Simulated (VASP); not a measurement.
A run of VASP 6.6.1 is set up as follows.

Contents of INCAR:

```
ALGO     = Normal         # electronic algorithm
EDIFF    = 1E-8           # SCF threshold, eV
ENCUT    = 600            # plane-wave cutoff, eV
GGA      = PE             # functional
IBRION   = 6              # ionic algorithm
ISIF     = 3              # what is computed and relaxed
ISMEAR   = -1             # smearing method
LASPH    = True           # aspherical terms in the spheres
LCHARG   = True           # write CHGCAR
LREAL    = False          # projectors in reciprocal space
LWAVE    = False          # write WAVECAR
NELM     = 60             # most SCF steps
NFREE    = 2            
NSW      = 1              # ionic steps
POTIM    = 0.015          # step
PREC     = Accurate       # precision mode
SIGMA    = 0.05           # smearing width, eV
```

Contents of KPOINTS:

```
k-points
0
Gamma
  10 10 10
```

POSCAR

```
C
1.0
    0.0000000000      1.7833700000      1.7833700000
    1.7833700000      0.0000000000      1.7833700000
    1.7833700000      1.7833700000      0.0000000000
C
2
Direct
    0.7500000000      0.7500000000      0.7500000000
    0.5000000000      0.5000000000      0.5000000000
```

Potentials or basis: VASP PAW PBE potentials, release 64 (C).

Run with:

```bash
$ cat potpaw_PBE.64/C/POTCAR > POTCAR
$ mpirun -np 1 vasp_std > vasp.out
```

(1) Estimate the elastic constants C11, C12, C44.

(2) Predict the Voigt bulk modulus.

(3) What does it give for the highest phonon frequency at Γ?

Answers

(1) 1059, 130, 565 GPa.

(2) 439 GPa.

(3) 1299 cm⁻¹.

On the elastic constants: the cell is under a pressure of 1.8 GPa, the mean of the first three numbers on the first "in kB" line of OUTCAR. By convention, VASP's IBRION = 6 tables give the curvature of the energy in logarithmic strain, while the moduli and stability follow from the slopes of stress against strain. In a stressed cell the two differ by the pressure in the nine constants of the upper-left block (C11, C12, …, C33). So 1.8 GPa was added to those nine, and the others, such as C44, are unchanged. That makes C11 1059 GPa in place of 1057, and the Voigt bulk modulus 439 GPa in place of 437.

Caveat: the cell is under stress, which shifts elastic constants.

Timing: the PBE elastic-constant run behind this (2 atoms in its input) took 2.2 min of wall time on one MPI rank of Intel Xeon Platinum 8375C (Ice Lake). The host was shared, so the time is rough.
